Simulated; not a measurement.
# C2H6BNOSi: results and run times by method

C2H6BNOSi (SMILES [SiH3]C1=COBN1) has 12 atoms, and is taken here as neutral and with spin multiplicity 1. A run at the CCSD(T)/def2-TZVPP level (281 basis functions) finished in 2.2 min, on 4 threads of an Intel Xeon Platinum 8488C (Sapphire Rapids).

Neighbour distances include: Si–C 1.85 Å, C–O 1.36 Å, C–N 1.40 Å, B–O 1.39 Å. Single points, computed with an electronic-structure code. Each one ran with 4 threads of an Intel Xeon Platinum 8488C (Sapphire Rapids).

| Method | Basis | Energy (hartree) | Correlation energy (hartree) | HOMO–LUMO gap (eV) | Dipole (D) | Wall time | Notes |
| --- | --- | --- | --- | --- | --- | --- | --- |
| PBE-D4 | def2-TZVPP (281 functions) | −523.87388 | – | 4.82 | 1.55 | 2.1 s | also forces |
| r²SCAN-D4 | def2-TZVPP (281 functions) | −524.15014 | – | 5.16 | 1.55 | 3.5 s | also forces |
| PBE0-D4 | def2-TZVPP (281 functions) | −523.91725 | – | 6.82 | – | 2.5 s |  |
| ωB97M-V | def2-TZVPP (281 functions) | −524.19724 | – | 10.60 | 1.63 | 8.5 s | also forces |
| ωB97X-V | def2-TZVPP (281 functions) | −524.18892 | – | 11.10 | – | 6.0 s |  |
| B2PLYP | def2-TZVPP (281 functions) | −523.99850 | – | – | – | 5.5 s | 10 frozen orbitals |
| MP2 | def2-QZVPP (535 functions) | −523.38801 | −1.04178 | – | – | 25 s | 10 frozen orbitals |
| CCSD(T) | def2-TZVPP (281 functions) | −523.38201 | −1.05555 | – | – | 2.2 min | 10 frozen orbitals |

On like hardware and at like settings, r²SCAN-D4/def2-TZVPP took about 1.6 times as long as PBE-D4/def2-TZVPP, and ωB97M-V/def2-TZVPP about 4.0 times. No ratio to PBE-D4/def2-TZVPP is drawn for the other higher levels, since the runs differ in settings.

The CCSD(T)/def2-TZVPP run was launched with `dft run in.yaml --threads 4 --pin off --events-out ev --progress --plain --max-ram 10444MiB`.

Times are wall-clock times, each measured once on a shared host, where other jobs can slow it. The program was a development build of December 2026, and later builds may differ in speed. Unless noted, its times include a search for a lower state from other starts. The results hold for the settings shown, and need not be converged.
